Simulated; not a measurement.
The cost of calculations on K3Sn3I9

K3Sn3I9 has 15 atoms, and is taken here as neutral and with spin multiplicity 1. A run at the RPA@PBE/def2-SVP level (384 basis functions) finished in 13 s, on one NVIDIA H100 GPU and 2 threads of an AMD EPYC 7R13 (Zen 3), building on an earlier run.

Neighbour distances: Sn–I 2.88 to 3.42 Å, K–I 3.27 to 3.71 Å, K–K 4.62 Å. Single points, computed with an electronic-structure code. Settings: no search from other starts. Each one ran with one NVIDIA H100 GPU and 2 threads of an AMD EPYC 7R13 (Zen 3).

Method     Basis                      Energy (hartree)  Correlation energy (hartree)  HOMO–LUMO gap (eV)  Wall time  Notes
PBE-D4     def2-SVP (384 functions)   −5121.83215       –                             1.77                4.8 s      core potential; started from an earlier run
r²SCAN-D4  def2-TZVP (699 functions)  −5124.08370       –                             2.25                8.0 s      density fitting; core potential; started from an earlier run
HF         STO-3G (363 functions)     −81326.25818      –                             7.99                9.5 s
PBE0-D4    def2-SVP (384 functions)   −5122.23429       –                             3.36                7.5 s      core potential; started from an earlier run
MP2        def2-SVP (384 functions)   −5109.49226       −1.56086                      –                   8.5 s      63 frozen orbitals; core potential; started from an earlier run
RPA@PBE    def2-SVP (384 functions)   −5110.18966       −2.39546                      –                   13 s       63 frozen orbitals; core potential; started from an earlier run

No ratio to PBE-D4/def2-SVP is drawn for the higher levels, because of different settings or a start from an earlier run.

The RPA@PBE/def2-SVP run was launched with:
    dft run in.yaml --threads 2 --pin off --events-out ev --progress --plain --max-ram 22528MiB --backend cuda --devices 0, --max-vram 18GiB

Times are wall-clock times, each measured once on a host shared with other jobs, which makes it rough. Other jobs may have used the GPU too. The times of the program are those of a development build of December 2026. Results belong to these settings; their convergence is not shown here.
